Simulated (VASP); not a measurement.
# What PBE and r²SCAN cost for MnAgZnF3

The system is a supercell of composition MnAgZnF3. A run at the r²SCAN+U level (6 atoms, 5×4×5 k mesh) finished in 12 min in VASP, with 1 MPI rank on an AMD EPYC (Zen 5).

Cell: 6 atoms, edges of 4.107, 4.150 and 4.073 Å, angles of 90.5°, 89.9° and 91.7°, 11.57 Å³ per atom. Single points with forces, stress and populations, run with VASP 6.6.1. Settings: spin-polarised.

| Method | Basis | k mesh | Gap (eV) | Pressure (GPa) | Largest force (eV/Å) | Net moment (μB) | Wall time | Hardware | Notes |
| --- | --- | --- | --- | --- | --- | --- | --- | --- | --- |
| PBE+U | PAW (Ag, F, Mn_pv, Zn), 520 eV | 5×4×5 shifted | none | 81.6 | 19.431 | 4.03 | 5.9 min | 1 MPI rank, Intel Xeon Platinum 8375C (Ice Lake) | U = 6.14 eV on Mn; also fields on a grid |
| r²SCAN+U | PAW (Ag, F, Mn_pv, Zn), 580 eV | 5×4×5 | none | 79.1 | 20.464 | 4.25 | 12 min | 1 MPI rank, AMD EPYC (Zen 5) | U = 6.25 eV on Mn |

No cost ratio is given, since the runs differ in hardware and settings. The forces show that the atoms are well away from equilibrium. The time of r²SCAN+U includes a first step with PBE, which took 4.5 min.

Each step of the r²SCAN+U run was launched with `mpirun -np 1 vasp_std > vasp.out`.

Each time is the wall time of a single run on a host shared with other jobs, which makes it rough. Results belong to these settings; their convergence is not shown here.
